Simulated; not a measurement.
# How long does r²SCAN take for BSbH2?

BSbH2 (SMILES [B][SbH2]) has 4 atoms, and is taken here as neutral and with spin multiplicity 3, which need not be its ground state. A run at the r²SCAN-D4/def2-SVP level (50 basis functions) finished in 2.1 s, on 1 thread of an Arm Neoverse V1. Every run below took under ten seconds.

Neighbour distances: B–Sb 2.06 Å, Sb–H 1.71 Å. Single points, run with an electronic-structure code. Settings: unrestricted. Each run used 1 thread of an Arm Neoverse V1.

| Method | Basis | Energy (hartree) | Wall time | Notes |
| --- | --- | --- | --- | --- |
| r²SCAN-D4 | def2-SVP (50 functions) | −266.16621 | 2.1 s | no search from other starts; core potential |
| HF | STO-3G (34 functions) | −6276.71969 | 0.89 s |  |

No cost ratio is given, since the runs differ in settings.

The r²SCAN-D4/def2-SVP run was launched with `dft run input.yaml --threads 1 --pin off --max-ram 2610MiB --events-out events.jsonl --progress --plain --runs-dir runs`.

Times are wall-clock times, each measured once on a shared host, where other jobs can slow it. The times of the program are those of a development build of December 2026. Unless noted, its times include a search for a lower state from other starts. Results belong to these settings; their convergence is not shown here.
